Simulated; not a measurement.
NaVS2 at 2 levels of theory: results, times and hardware

The system is a crystal of composition NaVS2. A run at the r²SCAN level (4 atoms, 12×12×6 k mesh) needed 2.3 min, on 1 thread of an Arm Neoverse V1. Every run below took under five minutes.

Cell: 4 atoms, space group P-3m1, edges of 3.549, 3.549 and 6.688 Å, angles of 90°, 90° and 120°, 18.24 Å³ per atom. Single points with forces, stress and populations, run with an electronic-structure code. Settings: spin-polarised.

Method  Basis        k mesh   Gap (eV)  Pressure (GPa)  Largest force (eV/Å)  Net moment (μB)  Wall time  Hardware                         Notes
PBE     PAW, 420 eV  18×18×6  none      0.3             0.033                 2.00             2.5 min    1 thread, AMD EPYC 7R43 (Zen 3)  also analysis of states
r²SCAN  PAW, 500 eV  12×12×6  none      0.6             0.183                 2.00             2.3 min    1 thread, Arm Neoverse V1

No ratio is drawn from the two times, since the runs differ in hardware and settings.

The r²SCAN run was launched with:
    dft run input.yaml --threads 1 --pin off --max-ram 2560MiB --backend cpu --events-out ev --progress --plain --runs-dir out

Each time is the wall time of a single run on a host shared with other jobs, which makes it rough. The times of the program are those of a development build of December 2026. With spin, its times can include a search for a lower state. Some runs may not have reached the lowest state. The results hold for the settings shown, and need not be converged.
